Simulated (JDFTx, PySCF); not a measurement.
# Timings for GeH2: G₀W₀@PBE0 and more

The system is GeH2 in a periodic box. A run at the G₀W₀@PBE0 level (3 atoms, 1×1×1 k mesh) took 7.3 s in PySCF, on 2 threads of an Intel Xeon at 2.7 GHz, building on an earlier run.

Cell: 3 atoms, edges of 11.000, 11.000 and 10.000 Å, angles of 90°. Single points, run with PySCF 2.14.0. Settings: Gaussian basis 6-31g* (all-electron); a 1×1×1 k mesh; no spin polarisation; integrals read from an earlier run. Hardware for each run: 2 threads of an Intel Xeon at 2.7 GHz.
- RPA@PBE (9 frozen bands; time includes a second solve with a finite-size correction): 11 s; correlation energy −3.152 eV/atom
- G₀W₀@PBE0 (9 frozen bands): 7.3 s; gap 8.15 eV

No cost ratio is given, because of a start from an earlier run. The 8.15 eV of G₀W₀@PBE0 is a quasiparticle gap; its starting point has 3.88 eV.

The cell is the same as above. Single point with forces, computed with JDFTx 1.7.0 (patched build). Settings: plane waves to 1061 eV with PseudoDojo-SR-PBE-0.5-standard with smoothed tails; a 1×1×1 k mesh; no spin polarisation. PBE result: gap 1.99 eV, largest force 0.243 eV/Å.

The G₀W₀@PBE0 run was launched with `OMP_NUM_THREADS=2 python -u run.py > log`.

Times are wall-clock times, each measured once on a shared host, where other jobs can slow it. Gaps lie between the cell's highest filled and lowest empty level on the k mesh. Results belong to these settings; their convergence is not shown here.
